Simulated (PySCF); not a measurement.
# What WP04 and PBE0 cost for C5H9ClO

C5H9ClO (SMILES C=CC(Cl)COC) has 16 atoms, and is taken here as neutral and with spin multiplicity 1. An NMR calculation at the PBE0/pcSseg-1 level (171 basis functions) needed 17 s in PySCF, on 1 thread of an Arm Neoverse V2. Every run below took under a minute.

Neighbour distances: C–Cl 1.80 Å, C–O 1.41 Å, C–C 1.32 to 1.53 Å, C–H 1.08 to 1.10 Å. NMR calculations with field gradients, computed with PySCF 2.14.0 (with in-house routines). Settings: pcSseg-1 (171 functions); density fitting. Each one ran with 1 thread of an Arm Neoverse V2.

| Method | Mean C shielding (ppm) | Mean H shielding (ppm) | HOMO–LUMO gap (eV) | Wall time |
| --- | --- | --- | --- | --- |
| PBE0 | 90.4 | 27.43 | 7.37 | 17 s |
| WP04 | 78.5 | 27.87 | 6.35 | 17 s |

No ratio is drawn from the two times, since the runs differ in settings.

Times are wall-clock times, each measured once on a host shared with other jobs, which makes it rough. Results belong to these settings; their convergence is not shown here.
